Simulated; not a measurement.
Timings for ZrAlN4H11O3: PBE, CCSD(T) and more

ZrAlN4H11O3 has 20 atoms, and is taken here as neutral and with spin multiplicity 1. A run at the CCSD(T)/def2-TZVPP level finished in 46 s, on one NVIDIA H100 GPU and 4 threads of an AMD EPYC 7R13 (Zen 3). Every run below took under a minute.

Neighbour distances include: Zr–Al 3.23 Å, Zr–O 2.19 Å, Zr–N 2.03 to 2.35 Å, Al–O 1.72 to 1.83 Å. Single points, computed with an electronic-structure code. Settings: def2-TZVPP; core potential. Each one ran with one NVIDIA H100 GPU and 4 threads of an AMD EPYC 7R13 (Zen 3).

Method     Energy (hartree)  Dipole (D)  Wall time  Notes
PBE-D4     −740.80294        2.77        1.8 s      also forces
r²SCAN-D4  −741.20037        2.76        2.1 s      also forces
B3LYP-D4   −741.50148        2.74        2.1 s      also forces
PBE0-D4    −740.80767        2.74        2.1 s      also forces
ωB97M-V    −741.17200        2.65        3.4 s      also forces
PBE-QIDH   −740.59975        –           2.6 s
MP2        −739.92142        –           1.7 s
CCSD(T)    −740.03311        –           46 s

No ratio to PBE-D4 is drawn for the higher levels, because of different settings or a GPU on a shared host.

Times are wall-clock times, each measured once on a host shared with other jobs, which makes it rough. Other jobs may have used the GPU too. The times of the program are those of a development build of December 2026. Unless noted, its times include a search for a lower state from other starts. The results hold for the settings shown, and need not be converged.
